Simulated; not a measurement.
# The cost of calculations on CuH3O2

CuH3O2 (SMILES [OH][Cu-][OH2+]) has 6 atoms, and is taken here as neutral and with spin multiplicity 1. A run at the CCSD(T)/def2-QZVPP level (304 basis functions) needed 4.1 s, on one NVIDIA H100 GPU and 2 threads of an AMD EPYC 7R13 (Zen 3).

Neighbour distances: Cu–O 1.77 to 1.94 Å, O–H 0.96 Å. Single points, run with an electronic-structure code.

| Method | Basis | Energy (hartree) | Correlation energy (hartree) | HOMO–LUMO gap (eV) | Dipole (D) | Wall time | Hardware | Notes |
| --- | --- | --- | --- | --- | --- | --- | --- | --- |
| LDA | def2-TZVPP (168 functions) | −1789.02965 | – | 2.56 | – | 1.2 s | 2 threads, AMD EPYC 7R13 (Zen 3) |  |
| revPBE-D4 | def2-TZVPP (168 functions) | −1792.73565 | – | 2.43 | – | 2.1 s | 2 threads, AMD EPYC 7R13 (Zen 3) |  |
| B97M-V | def2-TZVPP (168 functions) | −1792.48667 | – | 2.96 | – | 6.5 s | 2 threads, AMD EPYC 7R13 (Zen 3) |  |
| r²SCAN-D4 | def2-TZVPP (168 functions) | −1792.78915 | – | 3.17 | 6.86 | 3.6 s | 2 threads, AMD EPYC 7R13 (Zen 3) | also forces |
| HSE06-D4 | def2-TZVPP (168 functions) | −1792.45551 | – | 4.13 | – | 2.5 s | 2 threads, AMD EPYC 7R13 (Zen 3) |  |
| LC-ωPBE | def2-TZVPP (168 functions) | −1792.58195 | – | 9.72 | – | 1.9 s | 2 threads, AMD EPYC 7R13 (Zen 3) |  |
| PBE0-D4 | def2-TZVPP (168 functions) | −1792.46553 | – | 4.91 | – | 2.1 s | 2 threads, AMD EPYC 7R13 (Zen 3) |  |
| PBE-QIDH | def2-TZVPP (168 functions) | −1792.19094 | – | – | – | 3.4 s | 2 threads, AMD EPYC 7R13 (Zen 3) | 11 frozen orbitals |
| RPA@PBE | def2-TZVPP (168 functions) | −1791.83283 | −1.42212 | – | – | 4.3 s | 2 threads, AMD EPYC 7R13 (Zen 3) | 11 frozen orbitals |
| CCSD(T) | def2-TZVPP (168 functions) | −1791.49335 | −1.01480 | – | – | 3.4 s | 1 × NVIDIA H100 + 2 threads, AMD EPYC 7R13 (Zen 3) | 11 frozen orbitals |
| CCSD(T) | def2-QZVPP (304 functions) | −1791.61394 | −1.08629 | – | – | 4.1 s | 1 × NVIDIA H100 + 2 threads, AMD EPYC 7R13 (Zen 3) | 11 frozen orbitals |

No ratio to LDA/def2-TZVPP is drawn for the higher levels, because of different hardware or settings or possibly different loads on the hosts.

The CCSD(T)/def2-QZVPP run was launched with `dft run in.yaml --threads 2 --pin off --events-out ev --progress --plain --max-ram 22528MiB --backend cuda --devices 0, --max-vram 18GiB`.

Each time is the wall time of a single run on a shared host, where other jobs can slow it. Other jobs may have used the GPU too. The times of the program are those of a development build of December 2026. Unless noted, its times include a search for a lower state from other starts. Results belong to these settings; their convergence is not shown here.
